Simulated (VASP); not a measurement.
# How long does r²SCAN take for TbS?

The system is a crystal of composition TbS. A run at the r²SCAN+U level (2 atoms, 6×6×6 k mesh) finished in 3.1 min in VASP, with 1 MPI rank on an Intel Xeon.

Cell: 2 atoms, space group Fm-3m, edges of 3.900 Å, angles of 60°, 20.98 Å³ per atom. Single points with populations, run with VASP 6.6.1. Settings: spin-polarised.
- LDA+U (plane waves to 600 eV with PAW (S, Tb); 10×10×10 mesh; U = 5 eV on Tb; also fields on a grid): 3.9 min with 1 MPI rank on an AMD EPYC (Zen 4); no gap, pressure −3.3 GPa, net moment 5.99 μB
- PBE (plane waves to 600 eV with PAW (S, Tb); 8×8×8 mesh; also fields on a grid): 5.8 min with 1 MPI rank on an Intel Xeon Platinum 8259CL (Cascade Lake); no gap, pressure 2.4 GPa, net moment 5.58 μB
- r²SCAN+U (plane waves to 800 eV with PAW (S, Tb); 6×6×6 mesh; U = 4 eV on Tb): 3.1 min with 1 MPI rank on an Intel Xeon; no gap, pressure 2.0 GPa, net moment 6.06 μB

No ratio to PBE is drawn for r²SCAN+U, since the runs differ in hardware and settings. The time of r²SCAN+U includes a first step with PBE, which took 88 s.

Starting cell: 2 atoms, space group Fm-3m, edges of 3.900 Å, angles of 60°, 20.98 Å³ per atom. Relaxation of cell and atoms, computed with VASP 6.6.1. Further output: populations. Settings: plane waves to 600 eV with PAW (S, Tb); an 8×8×8 k mesh; spin-polarised. rSCAN took 20 min with 1 MPI rank on an Intel Xeon Platinum 8259CL (Cascade Lake). Result: relaxed volume 21.53 Å³/atom, no gap, net moment 5.75 μB.

Each step of the r²SCAN+U run was launched with `mpirun -np 1 vasp_std > vasp.out`.

Times are wall-clock times, each measured once on a host shared with other jobs, which makes it rough. Some runs may not have reached the lowest state. The results hold for the settings shown, and need not be converged.
